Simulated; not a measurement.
# In16As16H2O at 3 levels of theory: results, times and hardware

The system is a slab of composition In16As16H2O. A run at the r²SCAN+rVV10 level (35 atoms, 2×2×1 k mesh) needed 2.0 min, on 8 threads of an Intel Xeon 6975P-C (Granite Rapids). Every run below took under five minutes.

Cell: 35 atoms, edges of 8.567, 12.116 and 21.925 Å, angles of 90°. Single points with forces, computed with an electronic-structure code. Settings: a 2×2×1 k mesh; no spin polarisation. Each one ran with 8 threads of an Intel Xeon 6975P-C (Granite Rapids).

| Method | Basis | Gap (eV) | Largest force (eV/Å) | Wall time |
| --- | --- | --- | --- | --- |
| LDA | PAW, 420 eV | 0.32 | 1.405 | 17 s |
| RPBE | PAW, 420 eV | 0.47 | 1.384 | 15 s |
| r²SCAN+rVV10 | PAW, 500 eV | 0.62 | 1.378 | 2.0 min |

No ratio to LDA is drawn for r²SCAN+rVV10, since the runs differ in settings. The forces show that the atoms are well away from equilibrium.

The r²SCAN+rVV10 run was launched with `dft run input.yaml --threads 8 --pin off --max-ram 15360MiB --backend cpu --events-out ev --progress --plain --runs-dir out`.

Each time is the wall time of a single run on a shared host, where other jobs can slow it. The program was a development build of December 2026, and later builds may differ in speed. Gaps lie between the cell's highest filled and lowest empty level on the k mesh. Results belong to these settings; their convergence is not shown here.
